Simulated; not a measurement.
# CrH2S2O2 at 3 levels of theory: results, times and hardware

CrH2S2O2 has 7 atoms, and is taken here with a charge of +1 and with spin multiplicity 2. A run at the PBE0-D4/def2-TZVP level (193 basis functions) took 3.4 s, on 4 threads of an AMD EPYC 9R45 (Zen 5), building on an earlier run. Every run below took under ten seconds.

Neighbour distances: Cr–S 2.00 Å, Cr–O 1.75 Å, O–H 0.98 Å. Single points, run with an electronic-structure code. Settings: def2-TZVP (193 functions); unrestricted; no search from other starts; started from an earlier run. Each run used 4 threads of an AMD EPYC 9R45 (Zen 5).
- PBE-D4: 1.5 s; energy −1991.70027 hartree
- r²SCAN-D4: 3.3 s; energy −1992.23659 hartree
- PBE0-D4: 3.4 s; energy −1991.67216 hartree

No ratio to PBE-D4 is drawn for r²SCAN-D4 or PBE0-D4, because of a start from an earlier run. ⟨S²⟩ of the unrestricted determinant reaches 1.27, against 0.75 for a pure spin state.

The PBE0-D4 run was launched with `dft run in.yaml --threads 4 --pin off --events-out ev --progress --plain --max-ram 3916MiB`.

Each time is the wall time of a single run on a host shared with other jobs, which makes it rough. The program was a development build of December 2026, and later builds may differ in speed. The results hold for the settings shown, and need not be converged.
